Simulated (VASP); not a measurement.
Timings for Al7BN8: PBEsol and r²SCAN

The system is a periodic cell of composition Al7BN8. A run at the r²SCAN level (32 atoms, 2×2×2 shifted k mesh) finished in 13 min in VASP, with 1 MPI rank on an AMD EPYC (Zen 5).

Cell: 32 atoms, space group P1, edges of 6.090, 5.274 and 9.780 Å, angles of 90°, 9.82 Å³ per atom. Single points with forces and stress, computed with VASP 6.6.1. Settings: a 2×2×2 shifted k mesh; no spin polarisation. Each run used 1 MPI rank on an AMD EPYC (Zen 5).

Method  Basis                   Gap (eV)  Pressure (GPa)  Largest force (eV/Å)  Wall time  Notes
PBEsol  PAW (Al, B, N), 600 eV  3.35      12.2            14.700                3.4 min
r²SCAN  PAW (Al, B, N), 660 eV  3.90      11.4            15.087                13 min     also fields on a grid

No cost ratio is given, since the runs differ in settings. The forces show that the atoms are well away from equilibrium. The time of r²SCAN includes a first step with PBE, which took 3.6 min.

Each step of the r²SCAN run was launched with:
    mpirun -np 1 vasp_std > vasp.out

Times are wall-clock times, each measured once on a shared host, where other jobs can slow it. Gaps are read on the k mesh, which can miss the band edges. The results hold for the settings shown, and need not be converged.
